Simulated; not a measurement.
# How long does CCSD(T) take for CuSi6?

CuSi6 has 7 atoms, and is taken here with a charge of +1 and with spin multiplicity 1. A run at the CCSD(T)/def2-SVP level (139 basis functions) took 16 s, on 4 threads of an Arm Neoverse V2, building on an earlier run.

Neighbour distances: Cu–Si 2.29 to 2.74 Å, Si–Si 2.25 to 2.46 Å. Single points, computed with an electronic-structure code. Settings: no search from other starts; started from an earlier run. Each run used 4 threads of an Arm Neoverse V2.

| Method | Basis | Energy (hartree) | Correlation energy (hartree) | HOMO–LUMO gap (eV) | Wall time | Notes |
| --- | --- | --- | --- | --- | --- | --- |
| PBE-D4 | def2-TZVP (267 functions) | −3376.17625 | – | 1.45 | 6.0 s | also forces |
| B97M-V | def2-TZVP (267 functions) | −3376.47578 | – | 1.66 | 18 s |  |
| r²SCAN-D4 | def2-TZVP (267 functions) | −3377.08396 | – | 1.60 | 13 s |  |
| HSE06-D4 | def2-TZVP (267 functions) | −3376.24979 | – | 2.11 | 9.5 s |  |
| PBE0-D4 | def2-TZVP (267 functions) | −3376.28850 | – | 2.81 | 13 s |  |
| CCSD(T) | def2-SVP (139 functions) | −3372.29426 | −0.92401 | – | 16 s | 39 frozen orbitals |

No ratio to PBE-D4/def2-TZVP is drawn for the higher levels, since the runs differ in settings.

The CCSD(T)/def2-SVP run was launched with `dft run in.yaml --threads 4 --pin off --events-out ev --progress --plain --max-ram 4787MiB`.

Times are wall-clock times, each measured once on a host shared with other jobs, which makes it rough. The times of the program are those of a development build of December 2026. The results hold for the settings shown, and need not be converged.
